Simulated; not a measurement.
The cost of calculations on VH2O3F

VH2O3F (SMILES [O]=[V]([OH])([OH])[F]) has 7 atoms, and is taken here as neutral and with spin multiplicity 3, which need not be its ground state. A run at the MP2/cc-pVDZ level (109 basis functions) needed 2.9 min, on 1 thread of an Arm Neoverse V2. Every run below took under five minutes.

Neighbour distances: V–F 1.73 Å, V–O 1.55 to 1.75 Å, O–H 0.96 Å. Single points, run with an electronic-structure code. Settings: unrestricted. Each one ran with 1 thread of an Arm Neoverse V2.

Method  Basis                    Energy (hartree)  Correlation energy (hartree)  Wall time  Notes
SVWN5   cc-pVDZ (109 functions)  −1266.46786       –                             47 s
HF      cc-pVDZ (109 functions)  −1268.10323       –                             2.4 min
B3LYP   6-31G* (100 functions)   −1270.67079       –                             76 s
MP2     cc-pVDZ (109 functions)  −1269.19707       −1.09384                      2.9 min    9 frozen orbitals

No ratio to SVWN5/cc-pVDZ is drawn for B3LYP/6-31G* or MP2/cc-pVDZ, because of different settings or searches for a lower state.

The MP2/cc-pVDZ run was launched with:
    dft run run.yaml --threads 1 --pin off --max-ram 2610MiB --events-out events.jsonl --progress --plain --runs-dir runs

Each time is the wall time of a single run on a host shared with other jobs, which makes it rough. The times of the program are those of a development build of December 2026. Unless noted, its times include a search for a lower state from other starts. Results belong to these settings; their convergence is not shown here.
